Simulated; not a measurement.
# P3S: results and run times by method

P3S has 4 atoms, and is taken here with a charge of +1 and with spin multiplicity 1. A run at the PBE0-D4/def2-TZVP level (148 basis functions) finished in 1.0 s, on 4 threads of an Intel Xeon 6975P-C (Granite Rapids), building on an earlier run. Every run below took under ten seconds.

Neighbour distances: P–S 2.10 Å, P–P 2.11 to 2.40 Å. Single points, run with an electronic-structure code. Settings: def2-TZVP (148 functions); no search from other starts; started from an earlier run. Each run used 4 threads of an Intel Xeon 6975P-C (Granite Rapids).

| Method | Energy (hartree) | HOMO–LUMO gap (eV) | Wall time |
| --- | --- | --- | --- |
| PBE-D4 | −1421.39640 | 1.75 | 0.60 s |
| PBE0-D4 | −1421.49233 | 3.46 | 1.0 s |

No cost ratio is given, because of a start from an earlier run.

The PBE0-D4 run was launched with `dft run in.yaml --threads 4 --pin off --events-out ev --progress --plain --max-ram 3916MiB`.

Times are wall-clock times, each measured once on a shared host, where other jobs can slow it. The program was a development build of December 2026, and later builds may differ in speed. The results hold for the settings shown, and need not be converged.
